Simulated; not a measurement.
# Zr2H4O6 at 6 levels of theory: results, times and hardware

Zr2H4O6 has 12 atoms, and is taken here as neutral and with spin multiplicity 1. A run at the CCSD(T)/def2-SVP level (166 basis functions) finished in 3.1 min, on 4 threads of an Arm Neoverse V1, building on an earlier run. Every run below took under five minutes.

Neighbour distances include: Zr–Zr 3.26 Å, Zr–O 1.76 to 2.51 Å, O–O 1.50 Å, Zr–H 1.86 Å. Single points, computed with an electronic-structure code. Settings: no search from other starts; core potential; started from an earlier run. Each run used 4 threads of an Arm Neoverse V1.

| Method | Basis | Energy (hartree) | Correlation energy (hartree) | HOMO–LUMO gap (eV) | Dipole (D) | Wall time | Notes |
| --- | --- | --- | --- | --- | --- | --- | --- |
| BLYP-D4 | def2-TZVP (290 functions) | −548.29018 | – | 3.39 | – | 5.5 s |  |
| PBE-D4 | def2-TZVP (290 functions) | −547.94654 | – | 3.45 | 5.45 | 5.5 s | also forces |
| r²SCAN-D4 | def2-TZVP (290 functions) | −548.20602 | – | 3.95 | – | 9.5 s |  |
| PBE0-D4 | def2-TZVP (290 functions) | −547.85694 | – | 5.83 | – | 7.5 s |  |
| r²SCANh-D4 | def2-TZVP (290 functions) | −548.13532 | – | 4.84 | – | 12 s |  |
| CCSD(T) | def2-SVP (166 functions) | −546.16661 | −1.71123 | – | – | 3.1 min | 6 frozen orbitals |

No ratio to PBE-D4/def2-TZVP is drawn for the higher levels, since the runs differ in settings.

The CCSD(T)/def2-SVP run was launched with `dft run in.yaml --threads 4 --pin off --events-out ev --progress --plain --max-ram 4787MiB`.

Each time is the wall time of a single run on a host shared with other jobs, which makes it rough. The program was a development build of December 2026, and later builds may differ in speed. The results hold for the settings shown, and need not be converged.
